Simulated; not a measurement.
# What PBE and r²SCAN cost for BaPtGe3

The system is a crystal of composition BaPtGe3. A run at the r²SCAN level (5 atoms, 6×8×6 k mesh) finished in 84 s, on 1 thread of an Intel Xeon Platinum 8375C (Ice Lake). Every run below took under five minutes.

Starting cell: 5 atoms, space group Pm, edges of 4.492, 4.460 and 4.524 Å, angles of 90°, 90.1° and 90°, 18.12 Å³ per atom. Relaxation of cell and atoms, computed with an electronic-structure code. Settings: plane waves to 420 eV with PAW; a 4×4×4 k mesh; no spin polarisation. PBE took 2.4 min on 1 thread of an Intel Xeon Platinum 8375C (Ice Lake). Result: relaxed volume 23.35 Å³/atom, no gap.

Another cell: 5 atoms, edges of 5.031, 4.614 and 5.084 Å, angles of 90°, 96.8° and 90°, 23.44 Å³ per atom. Single point with forces and stress, computed with an electronic-structure code. Settings: plane waves to 500 eV with PAW; a 6×8×6 k mesh; no spin polarisation. r²SCAN took 84 s on 1 thread of an Intel Xeon Platinum 8375C (Ice Lake). Result: no gap, pressure −1.9 GPa, largest force 0.209 eV/Å.

The r²SCAN run was launched with `dft run input.yaml --threads 1 --pin off --max-ram 2560MiB --backend cpu --events-out ev --progress --plain --runs-dir out`.

Times are wall-clock times, each measured once on a shared host, where other jobs can slow it. The program was a development build of December 2026, and later builds may differ in speed. Results belong to these settings; their convergence is not shown here.
